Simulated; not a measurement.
# Timings for C5H4ClFO2: HF and r²SCAN

C5H4ClFO2 (SMILES O=C1OCC(F)C=C1Cl) has 13 atoms, and is taken here as neutral and with spin multiplicity 1. A run at the r²SCAN-D4/def2-SVP level (150 basis functions) finished in 1.8 s, on 4 threads of an Arm Neoverse V2. Every run below took under ten seconds.

Neighbour distances include: C–Cl 1.71 Å, C–F 1.39 Å, C–O 1.20 to 1.42 Å, C–C 1.33 to 1.52 Å. Single points, computed with an electronic-structure code. Hardware for each run: 4 threads of an Arm Neoverse V2.
- r²SCAN-D4 (def2-SVP, 150 functions; no search from other starts): 1.8 s; energy −902.67778 hartree
- HF (STO-3G, 53 functions): 0.20 s; energy −889.61531 hartree

No cost ratio is given, since the runs differ in settings.

The r²SCAN-D4/def2-SVP run was launched with `dft run input.yaml --threads 4 --pin off --max-ram 7830MiB --events-out events.jsonl --progress --plain --runs-dir runs`.

Each time is the wall time of a single run on a host shared with other jobs, which makes it rough. The times of the program are those of a development build of December 2026. Unless noted, its times include a search for a lower state from other starts. The results hold for the settings shown, and need not be converged.
